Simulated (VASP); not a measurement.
# Timings for Sr2WZnF6: PBE, HSE06 and more

The system is a crystal of composition Sr2WZnF6. A run at the HSE06 level (10 atoms, 2×2×2 k mesh) took 7.0 min in VASP, with 1 MPI rank on an Intel Xeon. Every run below took under ten minutes.

Cell: 10 atoms, space group Fm-3m, edges of 5.947 Å, angles of 60°, 14.87 Å³ per atom. Single points with forces and stress, run with VASP 6.6.1. Settings: plane waves to 520 eV with PAW (F, Sr_sv, W_sv, Zn); no spin polarisation.

| Method | k mesh | Gap (eV) | Pressure (GPa) | Largest force (eV/Å) | Wall time | Hardware | Notes |
| --- | --- | --- | --- | --- | --- | --- | --- |
| LDA | 4×4×4 | none | 0.0 | 1.596 | 2.8 min | 1 MPI rank, Intel Xeon Platinum 8259CL (Cascade Lake) |  |
| PBE | 4×4×4 | none | 8.7 | 1.796 | 2.8 min | 1 MPI rank, Intel Xeon Platinum 8259CL (Cascade Lake) | also fields on a grid |
| HSE06 | 2×2×2 | none | 4.4 | 1.424 | 7.0 min | 1 MPI rank, Intel Xeon | PRECFOCK = Fast |

No ratio to PBE is drawn for HSE06, since the runs differ in hardware and settings. The forces show that the atoms are well away from equilibrium. The time of HSE06 includes a first step with PBE, which took 28 s.

Each step of the HSE06 run was launched with `mpirun -np 1 vasp_std > vasp.out`.

Each time is the wall time of a single run on a shared host, where other jobs can slow it. The 2×2×2 mesh is coarse, and a denser one would cost more. Results belong to these settings; their convergence is not shown here.
